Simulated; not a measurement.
# Si3H4F2 at 2 levels of theory: results, times and hardware

Si3H4F2 (SMILES F[SiH](F)[Si][SiH3]) has 9 atoms, and is taken here as neutral and with spin multiplicity 1. A run at the r²SCAN-D4/def2-SVP level (102 basis functions) finished in 2.3 s, on 2 threads of an AMD EPYC 7R43 (Zen 3).

Neighbour distances: Si–Si 2.30 to 2.32 Å, Si–F 1.62 Å, Si–H 1.46 to 1.47 Å. Single points, run with an electronic-structure code. Hardware for each run: 2 threads of an AMD EPYC 7R43 (Zen 3).
- r²SCAN-D4 (def2-SVP, 102 functions; no search from other starts): 2.3 s; energy −1070.00052 hartree, HOMO–LUMO gap 1.36 eV
- HF (STO-3G, 41 functions): 0.31 s; energy −1055.17456 hartree

No ratio is drawn from the two times, since the runs differ in settings.

The r²SCAN-D4/def2-SVP run was launched with `dft run input.yaml --threads 2 --pin off --max-ram 4350MiB --events-out events.jsonl --progress --plain --runs-dir runs`.

Times are wall-clock times, each measured once on a shared host, where other jobs can slow it. The times of the program are those of a development build of December 2026. Unless noted, its times include a search for a lower state from other starts. Results belong to these settings; their convergence is not shown here.
